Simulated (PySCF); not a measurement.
# What PBE and B3LYP cost for C8H5O2

C8H5O2 (SMILES O=C([O-])c1cccc2c1C2) has 15 atoms, and is taken here with a charge of −1 and with spin multiplicity 1. A TDDFT calculation at the B3LYP/def2-SVPD level (246 basis functions) needed 26 s in PySCF, on 1 thread of an Arm Neoverse V2. Every run below took under a minute.

Neighbour distances: C–O 1.24 Å, C–C 1.36 to 1.56 Å, C–H 1.08 to 1.09 Å. TDDFT calculations with polarisability, run with PySCF 2.14.0 (with in-house routines). Settings: density fitting. Hardware for each run: 1 thread of an Arm Neoverse V2.

| Method | Basis | Lowest singlet excitation (eV) | HOMO–LUMO gap (eV) | Wall time | Notes |
| --- | --- | --- | --- | --- | --- |
| PBE | 6-31G-J (140 functions) | 2.18 | 2.14 | 30 s | 3 singlets and 5 triplets |
| B3LYP | def2-SVPD (246 functions) | 3.50 | 4.46 | 26 s | 1 singlet; Tamm–Dancoff |
| PBE0 | def2-SVPD (246 functions) | 3.69 | 4.90 | 45 s | 1 singlet and 2 triplets |

No ratio to PBE/6-31G-J is drawn for B3LYP/def2-SVPD or PBE0/def2-SVPD, since the runs differ in settings.

Times are wall-clock times, each measured once on a host shared with other jobs, which makes it rough. The results hold for the settings shown, and need not be converged.
